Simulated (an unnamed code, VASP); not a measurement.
# Cr3Ge: results and run times by method

The system is a crystal of composition Cr3Ge. A relaxation of cell and atoms at the r²SCAN+U level (4 atoms, 5×5×5 k mesh) needed 3.0 min in VASP, with 1 MPI rank on an Intel Xeon Platinum 8488C (Sapphire Rapids).

Starting cell: 4 atoms, space group Pm-3m, edges of 3.725 Å, angles of 90°, 12.92 Å³ per atom. Relaxation of cell and atoms, computed with VASP 6.6.1. Settings: plane waves to 550 eV with PAW (Cr_pv, Ge_d); a 5×5×5 k mesh; no spin polarisation. r²SCAN+U (U = 3.89 eV on Cr) took 3.0 min with 1 MPI rank on an Intel Xeon Platinum 8488C (Sapphire Rapids). Result: relaxed volume 12.62 Å³/atom, no gap.

The time of r²SCAN+U includes a first relaxation with PBE, which took 33 s.

Starting cell: 4 atoms, space group Pm-3m, edges of 3.661 Å, angles of 90°, 12.27 Å³ per atom. Relaxation of cell and atoms, computed with the unnamed code. Settings: plane waves to 420 eV with PAW; a 12×12×12 k mesh; no spin polarisation; PBE. Result: relaxed volume 12.28 Å³/atom, no gap.

Each step of the r²SCAN+U run was launched with `mpirun -np 1 vasp_std > vasp.out`.

Times are wall-clock times, each measured once on a shared host, where other jobs can slow it. The unnamed code was a development build of December 2026. The results hold for the settings shown, and need not be converged.
